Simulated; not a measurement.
# What PBE and PBE0 cost for CuH6O3Br

CuH6O3Br has 11 atoms, and is taken here as neutral and with spin multiplicity 1. A run at the PBE0-D4/def2-TZVP level (222 basis functions) finished in 3.1 s, on 4 threads of an Intel Xeon at 2.6 GHz. Every run below took under ten seconds.

Neighbour distances: Cu–Br 2.31 Å, Cu–O 2.00 to 2.02 Å, O–H 0.97 Å. Single points, computed with an electronic-structure code. Settings: def2-TZVP (222 functions); no search from other starts. Each one ran with 4 threads of an Intel Xeon at 2.6 GHz.

| Method | Energy (hartree) | HOMO–LUMO gap (eV) | Wall time | Notes |
| --- | --- | --- | --- | --- |
| PBE-D4 | −4443.26855 | 1.32 | 2.0 s | started from an earlier run |
| BHLYP-D4 | −4443.95982 | 6.04 | 3.6 s | started from an earlier run |
| PBE0-D4 | −4443.35745 | 3.78 | 3.1 s |  |

No ratio to PBE-D4 is drawn for BHLYP-D4 or PBE0-D4, because of different settings or a start from an earlier run.

The PBE0-D4 run was launched with `dft run in.yaml --threads 4 --pin off --events-out ev --progress --plain --max-ram 4787MiB`.

Each time is the wall time of a single run on a shared host, where other jobs can slow it. The program was a development build of December 2026, and later builds may differ in speed. Results belong to these settings; their convergence is not shown here.
